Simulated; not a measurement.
# How long does r²SCAN take for Sn31O64?

The system is a supercell of composition Sn31O64 with a charge of −2 per cell. A run at the r²SCAN level (95 atoms, 1×1×1 k mesh) needed 11 s, on one NVIDIA H100 GPU and 4 threads of an AMD EPYC 7R13 (Zen 3).

Cell: 95 atoms, edges of 11.626, 11.626 and 13.654 Å, angles of 54°, 54° and 71.9°, 12.71 Å³ per atom. Single points with forces, computed with an electronic-structure code. Settings: a 1×1×1 k mesh; spin-polarised; total moment held. Each run used one NVIDIA H100 GPU and 4 threads of an AMD EPYC 7R13 (Zen 3).

| Method | Basis | Gap (eV) | Largest force (eV/Å) | Net moment (μB) | Wall time | Notes |
| --- | --- | --- | --- | --- | --- | --- |
| PBE | PAW (an earlier set), 420 eV | 0.07 | 0.015 | 2.00 | 6.3 s | started from an earlier run |
| r²SCAN | PAW (an earlier set), 500 eV | 0.16 | 0.436 | 2.00 | 11 s |  |

No cost ratio is given, since the runs differ in settings.

Times are wall-clock times, each measured once on a shared host, where other jobs can slow it. Other jobs may have used the GPU too. The program was a development build of December 2026, and later builds may differ in speed. With spin, its times can include a search for a lower state. Gaps lie between the cell's highest filled and lowest empty level on the k mesh. The results hold for the settings shown, and need not be converged.
